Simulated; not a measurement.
B2As2: results and run times by method

B2As2 has 4 atoms, and is taken here as neutral and with spin multiplicity 1. A run at the CCSD(T)/def2-TZVPP level (158 basis functions) took 63 s, on 2 threads of an Intel Xeon Platinum 8259CL (Cascade Lake), building on an earlier run. Every run below took under five minutes.

Neighbour distances: B–As 1.84 Å, B–B 1.57 Å. Single points, computed with an electronic-structure code. Settings: no search from other starts; started from an earlier run. Each run used 2 threads of an Intel Xeon Platinum 8259CL (Cascade Lake).

Method      Basis                       Energy (hartree)  Correlation energy (hartree)  HOMO–LUMO gap (eV)  Dipole (D)  Wall time  Notes
PBE-D4      def2-TZVP (158 functions)   −4520.60186       –                             0.60                0.28        3.2 s      also forces
r²SCAN-D4   def2-TZVP (158 functions)   −4521.28390       –                             0.81                –           5.0 s
B3LYP-D4    def2-TZVP (158 functions)   −4521.43156       –                             1.83                –           5.5 s
PBE0-D4     def2-TZVP (158 functions)   −4520.72090       –                             2.21                –           6.0 s
r²SCAN0-D4  def2-TZVP (158 functions)   −4521.24256       –                             2.32                –           7.5 s
CCSD(T)     def2-TZVPP (158 functions)  −4518.36900       −0.74098                      –                   –           63 s       20 frozen orbitals

No ratio to PBE-D4/def2-TZVP is drawn for the higher levels, since the runs differ in settings.

The CCSD(T)/def2-TZVPP run was launched with:
    dft run in.yaml --threads 2 --pin off --events-out ev --progress --plain --max-ram 4352MiB

Each time is the wall time of a single run on a shared host, where other jobs can slow it. The program was a development build of December 2026, and later builds may differ in speed. The results hold for the settings shown, and need not be converged.
